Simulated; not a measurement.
# InSiH4OF3: results and run times by method

InSiH4OF3 has 10 atoms, and is taken here as neutral and with spin multiplicity 1. A run at the r²SCAN-D4/def2-SVP level (120 basis functions) finished in 1.4 s, on 2 threads of an Intel Xeon 6975P-C (Granite Rapids). Every run below took under ten seconds.

Neighbour distances include: In–Si 2.60 Å, In–F 2.01 to 2.02 Å, Si–O 1.64 Å, Si–H 1.46 Å. No bond of normal length joins HF and InSiH3OF2, which come within 1.64 Å. Single points, computed with an electronic-structure code. Each one ran with 2 threads of an Intel Xeon 6975P-C (Granite Rapids).

| Method | Basis | Energy (hartree) | HOMO–LUMO gap (eV) | Wall time | Notes |
| --- | --- | --- | --- | --- | --- |
| r²SCAN-D4 | def2-SVP (120 functions) | −856.37625 | 4.54 | 1.4 s | no search from other starts; core potential |
| HF | STO-3G (60 functions) | −6338.75663 | – | 0.44 s |  |

No ratio is drawn from the two times, since the runs differ in settings.

The r²SCAN-D4/def2-SVP run was launched with `dft run input.yaml --threads 2 --pin off --max-ram 5220MiB --events-out events.jsonl --progress --plain --runs-dir runs`.

Each time is the wall time of a single run on a shared host, where other jobs can slow it. The program was a development build of December 2026, and later builds may differ in speed. Unless noted, its times include a search for a lower state from other starts. The results hold for the settings shown, and need not be converged.
